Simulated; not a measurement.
# How long does r²SCAN take for CHBFSi?

CHBFSi (SMILES B#C[SiH]F) has 5 atoms, and is taken here as neutral and with spin multiplicity 2. A run at the r²SCAN-D4/def2-SVP level (65 basis functions) took 1.6 s, on 1 thread of an Intel Xeon 6975P-C (Granite Rapids). Every run below took under ten seconds.

Neighbour distances: Si–F 1.62 Å, Si–C 1.74 Å, B–C 1.36 Å, Si–H 1.45 Å. Single points, run with an electronic-structure code. Settings: unrestricted. Hardware for each run: 1 thread of an Intel Xeon 6975P-C (Granite Rapids).

| Method | Basis | Energy (hartree) | Wall time | Notes |
| --- | --- | --- | --- | --- |
| r²SCAN-D4 | def2-SVP (65 functions) | −452.43457 | 1.6 s | no search from other starts |
| HF | STO-3G (25 functions) | −445.76409 | 0.42 s |  |

No ratio is drawn from the two times, since the runs differ in settings. ⟨S²⟩ of the unrestricted determinant reaches 1.36, against 0.75 for a pure spin state.

The r²SCAN-D4/def2-SVP run was launched with `dft run input.yaml --threads 1 --pin off --max-ram 2610MiB --events-out events.jsonl --progress --plain --runs-dir runs`.

Each time is the wall time of a single run on a shared host, where other jobs can slow it. The times of the program are those of a development build of December 2026. Unless noted, its times include a search for a lower state from other starts. The results hold for the settings shown, and need not be converged.
